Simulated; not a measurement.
GaPNH: results and run times by method

GaPNH has 4 atoms, and is taken here with a charge of +1 and with spin multiplicity 2. A run at the CCSDT(Q)/cc-pVDZ level (64 basis functions) took 8.7 min, on 1 thread of an Arm Neoverse V1. Every run below took under ten minutes.

Neighbour distances: Ga–P 2.22 Å, Ga–N 1.72 Å, N–H 1.02 Å. Single points, computed with an electronic-structure code. Settings: cc-pVDZ (64 functions); unrestricted. Hardware for each run: 1 thread of an Arm Neoverse V1.

Method    Energy (hartree)  Correlation energy (hartree)  Wall time  Notes
BLYP      −2321.19725       –                             15 s
PBE       −2320.62089       –                             14 s
r²SCAN    −2321.06656       –                             49 s
HF        −2318.67540       –                             12 s
B3LYP     −2321.19774       –                             21 s
PBE0      −2320.68966       –                             19 s
ωB97M-V   −2320.98938       –                             83 s
B2PLYP    −2320.53500       –                             23 s       20 frozen orbitals
RPA@PBE   −2319.08451       −0.46957                      15 s       20 frozen orbitals
CCSD(T)   −2318.96362       −0.28822                      59 s       20 frozen orbitals
CCSDT(Q)  −2318.96686       −0.29144                      8.7 min    20 frozen orbitals

No ratio to PBE is drawn for the higher levels, because of searches for a lower state. ⟨S²⟩ of the unrestricted determinant reaches 1.77, against 0.75 for a pure spin state. CCSDT(Q) lies 3.24 millihartree below CCSD(T).

The CCSDT(Q) run was launched with:
    dft run in.yaml --threads 1 --pin off --events-out ev --progress --plain --max-ram 2393MiB

Times are wall-clock times, each measured once on a shared host, where other jobs can slow it. The times of the program are those of a development build of December 2026. Unless noted, its times include a search for a lower state from other starts. The results hold for the settings shown, and need not be converged.
